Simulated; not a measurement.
The cost of calculations on CH3AlClGe

CH3AlClGe has 7 atoms, and is taken here with a charge of +1 and with spin multiplicity 1. A run at the r²SCAN-D4/def2-SVP level (97 basis functions) took 2.9 s, on 1 thread of an Intel Xeon Platinum 8259CL (Cascade Lake). Every run below took under ten seconds.

Neighbour distances include: Ge–C 1.92 Å, Al–Cl 1.99 Å, Al–C 2.13 Å, Al–H 1.52 Å. Single points, computed with an electronic-structure code. Each run used 1 thread of an Intel Xeon Platinum 8259CL (Cascade Lake).

Method     Basis                    Energy (hartree)  HOMO–LUMO gap (eV)  Wall time  Notes
r²SCAN-D4  def2-SVP (97 functions)  −2818.70453       2.74                2.9 s      no search from other starts
HF         STO-3G (44 functions)    −2784.37839       –                   0.52 s

No cost ratio is given, since the runs differ in settings.

The r²SCAN-D4/def2-SVP run was launched with:
    dft run input.yaml --threads 1 --pin off --max-ram 2610MiB --events-out events.jsonl --progress --plain --runs-dir runs

Each time is the wall time of a single run on a shared host, where other jobs can slow it. The program was a development build of December 2026, and later builds may differ in speed. Unless noted, its times include a search for a lower state from other starts. Results belong to these settings; their convergence is not shown here.
